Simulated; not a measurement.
# The cost of calculations on SnHSF

SnHSF (SMILES F[S][SnH]) has 4 atoms, and is taken here as neutral and with spin multiplicity 1. A run at the CCSD(T)/def2-TZVP level (124 basis functions) took 14 s, on 2 threads of an Arm Neoverse V2. Every run below took under a minute.

Neighbour distances: Sn–S 2.44 Å, S–F 1.66 Å, Sn–H 1.81 Å. Single points, computed with an electronic-structure code. Hardware for each run: 2 threads of an Arm Neoverse V2.
- r²SCAN-D4 (def2-SVP, 63 functions; no search from other starts; core potential): 0.84 s; energy −712.71103 hartree, HOMO–LUMO gap 2.89 eV
- HF (STO-3G, 42 functions): 0.22 s; energy −6455.03498 hartree

No ratio is drawn from the two times, since the runs differ in settings.

Another geometry was used too. Neighbour distances: Sn–S 2.43 Å, S–F 1.65 Å, Sn–H 1.77 Å. Single point, run with an electronic-structure code. Settings: def2-TZVP (124 functions); core potential. CCSD(T) (10 frozen orbitals) took 14 s on 2 threads of an Arm Neoverse V2. Result: energy −711.70163 hartree, correlation energy −0.76408 hartree.

The CCSD(T)/def2-TZVP run was launched with `dft run input.yaml --threads 2 --pin off --max-ram 5220MiB --events-out events.jsonl --progress --plain --runs-dir runs`.

Times are wall-clock times, each measured once on a host shared with other jobs, which makes it rough. The program was a development build of December 2026, and later builds may differ in speed. Unless noted, its times include a search for a lower state from other starts. The results hold for the settings shown, and need not be converged.
